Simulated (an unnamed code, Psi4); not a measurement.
# Na2F2 at 13 levels of theory: results, times and hardware

Na2F2 has 4 atoms, and is taken here as neutral and with spin multiplicity 3, which need not be its ground state. A run at the RPA@PBE/def2-TZVP level (126 basis functions) finished in 2.5 s in the unnamed code, on 4 threads of an Arm Neoverse V2, building on an earlier run.

Neighbour distances: Na–Na 3.91 Å, Na–F 2.19 Å. Single points, run with the unnamed code. Settings: unrestricted. Each run used 4 threads of an Arm Neoverse V2.

| Method | Basis | Energy (hartree) | Correlation energy (hartree) | Wall time | Notes |
| --- | --- | --- | --- | --- | --- |
| LDA | def2-TZVP (126 functions) | −521.39337 | – | 0.75 s | no search from other starts; started from an earlier run |
| PBE-D4 | def2-TZVP (126 functions) | −523.94503 | – | 1.4 s | no search from other starts; started from an earlier run |
| r²SCAN-D4 | def2-TZVP (126 functions) | −524.21659 | – | 3.3 s | no search from other starts; started from an earlier run |
| HF | STO-3G (28 functions) | −515.49027 | – | 0.10 s | no search from other starts |
| PBE0-D4 | def2-TZVP (126 functions) | −523.95570 | – | 3.2 s | started from an earlier run |
| r²SCAN0-D4 | def2-TZVP (126 functions) | −524.16212 | – | 4.0 s | no search from other starts; started from an earlier run |
| ωB97X-V | def2-TZVP (126 functions) | −524.19384 | – | 14 s | no search from other starts; started from an earlier run |
| PBE-QIDH | def2-TZVP (126 functions) | −523.83926 | – | 2.3 s | 4 frozen orbitals; no search from other starts; started from an earlier run |
| MP2 | def2-TZVP (126 functions) | −523.47341 | −0.82404 | 1.6 s | 4 frozen orbitals; no search from other starts; started from an earlier run |
| RPA@PBE | def2-TZVP (126 functions) | −523.91487 | −1.31207 | 2.5 s | 4 frozen orbitals; no search from other starts; started from an earlier run |

No ratio to PBE-D4/def2-TZVP is drawn for the higher levels, because of different settings or a start from an earlier run.

Another geometry was used too. Neighbour distances: Na–Na 2.74 Å, Na–F 1.90 Å. Single points, run with Psi4 1.11. Settings: unrestricted.

| Method | Basis | Energy (hartree) | Dipole (D) | Hardware | Notes |
| --- | --- | --- | --- | --- | --- |
| revPBE | 6-311+G** (104 functions) | −524.11455 | 0.01 | 1 thread, AMD EPYC 7R43 (Zen 3) | also forces |
| TPSS | 6-311+G** (104 functions) | −524.29934 | 0.01 | 1 thread, AMD EPYC 7R43 (Zen 3) | also forces |
| B3LYP | 6-31G* (68 functions) | −524.20608 | 0.01 | 1 thread, Intel Xeon Platinum 8488C (Sapphire Rapids) | Cartesian functions |

The RPA@PBE/def2-TZVP run was launched with `dft run in.yaml --threads 4 --pin off --events-out ev --progress --plain --max-ram 3916MiB`.

Times are wall-clock times, each measured once on a host shared with other jobs, which makes it rough. The times of the unnamed code are those of a development build of December 2026. Unless noted, its times include a search for a lower state from other starts. Results belong to these settings; their convergence is not shown here.
